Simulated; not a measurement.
# SiNHCl at 10 levels of theory: results, times and hardware

SiNHCl has 4 atoms, and is taken here as neutral and with spin multiplicity 4, which need not be its ground state. A run at the CCSDT(Q)/cc-pVDZ level (55 basis functions) needed 12 s, on one NVIDIA H100 GPU and 2 threads of an AMD EPYC 7R13 (Zen 3). Every run below took under a minute.

Neighbour distances: Si–Cl 2.02 Å, Si–N 1.63 Å, Si–H 1.48 Å. Single points, run with an electronic-structure code. Settings: cc-pVDZ (55 functions); unrestricted.

| Method | Energy (hartree) | Correlation energy (hartree) | Wall time | Hardware | Notes |
| --- | --- | --- | --- | --- | --- |
| PBE | −804.45833 | – | 2.9 s | 1 thread, AMD EPYC 7R13 (Zen 3) |  |
| r²SCAN | −804.78203 | – | 3.6 s | 1 thread, AMD EPYC 7R13 (Zen 3) |  |
| HF | −803.34635 | – | 1.8 s | 1 thread, AMD EPYC 7R13 (Zen 3) |  |
| HSE06 | −804.51393 | – | 2.3 s | 1 thread, AMD EPYC 7R13 (Zen 3) |  |
| PBE0 | −804.53053 | – | 1.9 s | 1 thread, AMD EPYC 7R13 (Zen 3) |  |
| ωB97M-V | −804.79995 | – | 7.5 s | 1 thread, AMD EPYC 7R13 (Zen 3) |  |
| B2PLYP | −804.53545 | – | 2.2 s | 1 thread, AMD EPYC 7R13 (Zen 3) | 11 frozen orbitals |
| RPA@PBE | −803.86523 | −0.55248 | 6.0 s | 1 thread, AMD EPYC 7R13 (Zen 3) | 11 frozen orbitals |
| CCSD(T) | −803.70087 | −0.35451 | 6.0 s | 1 thread, AMD EPYC 7R13 (Zen 3) | 11 frozen orbitals |
| CCSDT(Q) | −803.70293 | −0.35657 | 12 s | 1 × NVIDIA H100 + 2 threads, AMD EPYC 7R13 (Zen 3) | 11 frozen orbitals |

No ratio to PBE is drawn for the higher levels, because of different hardware or searches for a lower state. CCSDT(Q) lies 2.06 millihartree below CCSD(T).

The CCSDT(Q) run was launched with `dft run in.yaml --threads 2 --pin off --events-out ev --progress --plain --max-ram 23808MiB --backend cuda --devices 0, --max-vram 18GiB`.

Times are wall-clock times, each measured once on a shared host, where other jobs can slow it. Other jobs may have used the GPU too. The program was a development build of December 2026, and later builds may differ in speed. Unless noted, its times include a search for a lower state from other starts. Results belong to these settings; their convergence is not shown here.
